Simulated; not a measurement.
# What LDA and r²SCAN cost for Ti6TaSi16

The system is a supercell of composition Ti6TaSi16. A run at the r²SCAN level (23 atoms, 5×3×3 k mesh) finished in 7.3 s, on one NVIDIA H100 GPU and 2 threads of an AMD EPYC 7R13 (Zen 3). Every run below took under ten seconds.

Cell: 23 atoms, edges of 5.950, 9.814 and 9.568 Å, angles of 75.7°, 53.1° and 51.2°, 14.80 Å³ per atom. Single points with forces, computed with an electronic-structure code. Settings: a 5×3×3 k mesh; no spin polarisation. Each run used one NVIDIA H100 GPU and 2 threads of an AMD EPYC 7R13 (Zen 3).

| Method | Basis | Gap (eV) | Largest force (eV/Å) | Wall time |
| --- | --- | --- | --- | --- |
| LDA | PAW (an earlier set), 420 eV | none | 0.157 | 5.2 s |
| PBEsol | PAW (an earlier set), 420 eV | none | 0.075 | 4.8 s |
| r²SCAN | PAW (an earlier set), 500 eV | none | 0.153 | 7.3 s |

No ratio to LDA is drawn for r²SCAN, since the runs differ in settings.

Times are wall-clock times, each measured once on a host shared with other jobs, which makes it rough. Other jobs may have used the GPU too. The times of the program are those of a development build of December 2026. The results hold for the settings shown, and need not be converged.
